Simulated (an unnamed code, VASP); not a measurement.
# NbP: results and run times by method

The system is a crystal of composition NbP. A relaxation of cell and atoms at the r²SCAN+rVV10 level (4 atoms, 12×12×4 k mesh) needed 56 min in VASP, with 1 MPI rank on an AMD EPYC (Zen 5).

Starting cell: 4 atoms, space group P6_3mc, edges of 3.362, 3.362 and 7.702 Å, angles of 90°, 90° and 120°, 18.84 Å³ per atom. Relaxation of cell and atoms, computed with VASP 6.6.1. Settings: plane waves to 550 eV with PAW (Nb_sv, P); a 12×12×4 k mesh; no spin polarisation. r²SCAN+rVV10 took 56 min with 1 MPI rank on an AMD EPYC (Zen 5). Result: relaxed volume 19.68 Å³/atom, no gap.

The time of r²SCAN+rVV10 includes a first relaxation with PBE, which took 7.2 min.

Starting cell: 16 atoms, space group P1, edges of 6.663, 6.647 and 7.644 Å, angles of 89.6°, 91.2° and 120.5°, 18.23 Å³ per atom. Relaxation of cell and atoms, run with the unnamed code. Settings: plane waves to 420 eV with PAW; a 6×6×2 k mesh; no spin polarisation; PBEsol on one NVIDIA H100 GPU and 2 threads of an AMD EPYC 7R13 (Zen 3). Result: relaxed volume 15.54 Å³/atom, no gap.

Each step of the r²SCAN+rVV10 run was launched with `mpirun -np 1 vasp_std > vasp.out`.

Times are wall-clock times, each measured once on a shared host, where other jobs can slow it. The unnamed code was a development build of December 2026. Results belong to these settings; their convergence is not shown here.
